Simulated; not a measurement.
# What PBE and PBE0 cost for C30H34

C30H34 has 64 atoms, and is taken here with a charge of +1 and with spin multiplicity 2. A run at the PBE0-D4/def2-SVP level (590 basis functions) finished in 19 s, on one NVIDIA H100 GPU and 2 threads of an AMD EPYC 7R13 (Zen 3).

Neighbour distances: C–C 1.53 to 1.59 Å, C–H 1.11 Å. Single points, run with an electronic-structure code. Settings: def2-SVP (590 functions); unrestricted; no search from other starts; density fitting. Hardware for each run: one NVIDIA H100 GPU and 2 threads of an AMD EPYC 7R13 (Zen 3).
- PBE-D4 (started from an earlier run): 17 s; energy −1161.26224 hartree
- PBE0-D4: 19 s; energy −1161.44180 hartree

No cost ratio is given, since the runs differ in settings.

The PBE0-D4 run was launched with `dft run in.yaml --threads 2 --pin off --events-out ev --progress --plain --max-ram 32768MiB --backend cuda --devices 0, --max-vram 18GiB`.

Times are wall-clock times, each measured once on a shared host, where other jobs can slow it. Other jobs may have used the GPU too. The times of the program are those of a development build of December 2026. The results hold for the settings shown, and need not be converged.
